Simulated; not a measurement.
CH2SeTe at 11 levels of theory: results, times and hardware

CH2SeTe (SMILES [Se]=C[TeH]) has 5 atoms, and is taken here as neutral and with spin multiplicity 1. A run at the CCSD(T)/def2-TZVPP level (157 basis functions) finished in 53 s, on 2 threads of an Arm Neoverse V2. Every run below took under a minute.

Neighbour distances: C–Te 2.06 Å, C–Se 1.76 Å, Te–H 1.66 Å, C–H 1.09 Å. Single points, computed with an electronic-structure code. Settings: core potential. Hardware for each run: 2 threads of an Arm Neoverse V2.

Method     Basis                       Energy (hartree)  Correlation energy (hartree)  HOMO–LUMO gap (eV)  Dipole (D)  Wall time  Notes
BLYP-D4    def2-TZVPP (157 functions)  −2708.84821       –                             1.82                –           1.6 s
revPBE-D4  def2-TZVPP (157 functions)  −2708.71752       –                             1.85                –           1.6 s
B97M-V     def2-TZVPP (157 functions)  −2708.41461       –                             2.25                –           8.5 s
r²SCAN-D4  def2-TZVPP (157 functions)  −2708.93385       –                             2.08                2.53        4.4 s      also forces
HSE06-D4   def2-TZVPP (157 functions)  −2708.54205       –                             2.91                –           2.5 s
PBE0-D4    def2-TZVPP (157 functions)  −2708.54272       –                             3.68                –           2.5 s
ωB97X-V    def2-TZVPP (157 functions)  −2708.60476       –                             7.96                –           7.0 s
B2PLYP     def2-TZVPP (157 functions)  −2708.27283       –                             –                   –           4.5 s      14 frozen orbitals
MP2        def2-QZVPP (288 functions)  −2707.26670       −1.37336                      –                   –           18 s       14 frozen orbitals
RPA@PBE    def2-TZVPP (157 functions)  −2707.06257       −1.26806                      –                   –           5.0 s      14 frozen orbitals
CCSD(T)    def2-TZVPP (157 functions)  −2706.76169       −0.91951                      –                   –           53 s       14 frozen orbitals

On like hardware and at like settings, B2PLYP/def2-TZVPP took about 2.8 times as long as BLYP-D4/def2-TZVPP, RPA@PBE/def2-TZVPP about 3.1 times and CCSD(T)/def2-TZVPP about 33 times. No ratio to BLYP-D4/def2-TZVPP is drawn for r²SCAN-D4/def2-TZVPP or MP2/def2-QZVPP, since the runs differ in settings.

The CCSD(T)/def2-TZVPP run was launched with:
    dft run in.yaml --threads 2 --pin off --events-out ev --progress --plain --max-ram 4352MiB

Times are wall-clock times, each measured once on a host shared with other jobs, which makes it rough. The program was a development build of December 2026, and later builds may differ in speed. Unless noted, its times include a search for a lower state from other starts. Results belong to these settings; their convergence is not shown here.
